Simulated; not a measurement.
# CH2BSi at 6 levels of theory: results, times and hardware

CH2BSi has 5 atoms, and is taken here with a charge of −1 and with spin multiplicity 1. A run at the CCSD(T)/def2-TZVPPD level (156 basis functions) took 8.0 s, on 2 threads of an Arm Neoverse V2.

Neighbour distances: B–Si 1.86 Å, B–C 1.43 Å, C–H 1.09 Å. Single points, run with an electronic-structure code. Settings: def2-TZVPPD (156 functions). Each run used 2 threads of an Arm Neoverse V2.

| Method | Energy (hartree) | Correlation energy (hartree) | HOMO–LUMO gap (eV) | Wall time | Notes |
| --- | --- | --- | --- | --- | --- |
| PBE-D4 | −353.36404 | – | – | 1.9 s |  |
| r²SCAN-D4 | −353.52795 | – | – | 4.3 s |  |
| B3LYP-D4 | −353.63550 | – | – | 1.8 s |  |
| PBE0-D4 | −353.39175 | – | 1.95 | 1.4 s |  |
| ωB97M-V | −353.54542 | – | – | 12 s |  |
| CCSD(T) | −352.99437 | −0.42614 | – | 8.0 s | 7 frozen orbitals |

At the same numerical settings on the same kind of machine, r²SCAN-D4 took about 2.2 times as long as PBE-D4, ωB97M-V about 5.9 times and CCSD(T) about 4.1 times. The highest filled level lies above zero in at least one run, where the extra charge is then held only by the finite basis.

The CCSD(T) run was launched with `dft run in.yaml --threads 2 --pin off --events-out ev --progress --plain --max-ram 4352MiB`.

Each time is the wall time of a single run on a host shared with other jobs, which makes it rough. The times of the program are those of a development build of December 2026. Unless noted, its times include a search for a lower state from other starts. The results hold for the settings shown, and need not be converged.
